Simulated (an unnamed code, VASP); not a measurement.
# Ca3PbS at 2 levels of theory: results, times and hardware

The system is a crystal of composition Ca3PbS. A relaxation of cell and atoms at the r²SCAN level (5 atoms, 4×4×4 k mesh) needed 5.2 min in VASP, with 1 MPI rank on an Intel Xeon 6975P-C (Granite Rapids).

Starting cell: 5 atoms, space group Pm-3m, edges of 5.270 Å, angles of 90°, 29.27 Å³ per atom. Relaxation of cell and atoms, run with VASP 6.6.1. Settings: plane waves to 600 eV with PAW (Ca_sv, Pb_d, S); a 4×4×4 k mesh; no spin polarisation. r²SCAN took 5.2 min with 1 MPI rank on an Intel Xeon 6975P-C (Granite Rapids). Result: relaxed volume 30.19 Å³/atom, gap 0.24 eV.

The time of r²SCAN includes a first step with PBE, which took 25 s.

Another cell: 5 atoms, space group Pm-3m, edges of 5.253 Å, angles of 90°, 28.99 Å³ per atom. Single point with forces and stress, computed with the unnamed code. Settings: plane waves to 420 eV with PAW; a 4×4×4 k mesh; no spin polarisation; PBEsol. Result: no gap, pressure 0.2 GPa.

Each step of the r²SCAN run was launched with `mpirun -np 1 vasp_std > vasp.out`.

Times are wall-clock times, each measured once on a shared host, where other jobs can slow it. Gaps are read on the k mesh, which can miss the band edges. The results hold for the settings shown, and need not be converged.
